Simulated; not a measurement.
ZnSi2NH6Cl: results and run times by method

ZnSi2NH6Cl has 11 atoms, and is taken here as neutral and with spin multiplicity 1. A run at the r²SCAN-D4/def2-SVP level (129 basis functions) needed 3.3 s, on 2 threads of an Arm Neoverse V2. Every run below took under ten seconds.

Neighbour distances include: Zn–Cl 2.57 Å, Zn–Si 2.65 Å, Si–Cl 2.09 Å, Si–N 1.71 to 1.76 Å. Single points, run with an electronic-structure code. Hardware for each run: 2 threads of an Arm Neoverse V2.

Method     Basis                     Energy (hartree)  HOMO–LUMO gap (eV)  Wall time  Notes
r²SCAN-D4  def2-SVP (129 functions)  −2876.20256       2.95                3.3 s      no search from other starts
HF         STO-3G (56 functions)     −2840.24140       –                   3.3 s

No ratio is drawn from the two times, since the runs differ in settings.

The r²SCAN-D4/def2-SVP run was launched with:
    dft run input.yaml --threads 2 --pin off --max-ram 6090MiB --events-out events.jsonl --progress --plain --runs-dir runs

Times are wall-clock times, each measured once on a host shared with other jobs, which makes it rough. The program was a development build of December 2026, and later builds may differ in speed. Unless noted, its times include a search for a lower state from other starts. The results hold for the settings shown, and need not be converged.
